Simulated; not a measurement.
# Timings for Nb3C5: PBE and r²SCAN

The system is a crystal of composition Nb3C5. A run at the r²SCAN level (8 atoms, 14×14×14 k mesh) took 97 s, on 1 thread of an Arm Neoverse V2. Every run below took under five minutes.

Cell: 8 atoms, space group I4/mmm, edges of 8.309 Å, angles of 157.5°, 157.5° and 32°, 10.45 Å³ per atom. Single points with forces and stress, run with an electronic-structure code. Settings: a 14×14×14 k mesh; no spin polarisation. Each one ran with 1 thread of an Arm Neoverse V2.
- PBE (plane waves to 420 eV with PAW; also bands on a path, DOS, Bader charges and populations): 3.3 min; no gap, pressure 0.0 GPa, largest force 0.004 eV/Å
- r²SCAN (plane waves to 500 eV with PAW): 97 s; no gap, pressure −1.3 GPa, largest force 0.290 eV/Å

No ratio is drawn from the two times, since the runs differ in settings.

The r²SCAN run was launched with `dft run input.yaml --threads 1 --pin off --max-ram 2560MiB --backend cpu --events-out ev --progress --plain --runs-dir out`.

Each time is the wall time of a single run on a host shared with other jobs, which makes it rough. The program was a development build of December 2026, and later builds may differ in speed. The results hold for the settings shown, and need not be converged.
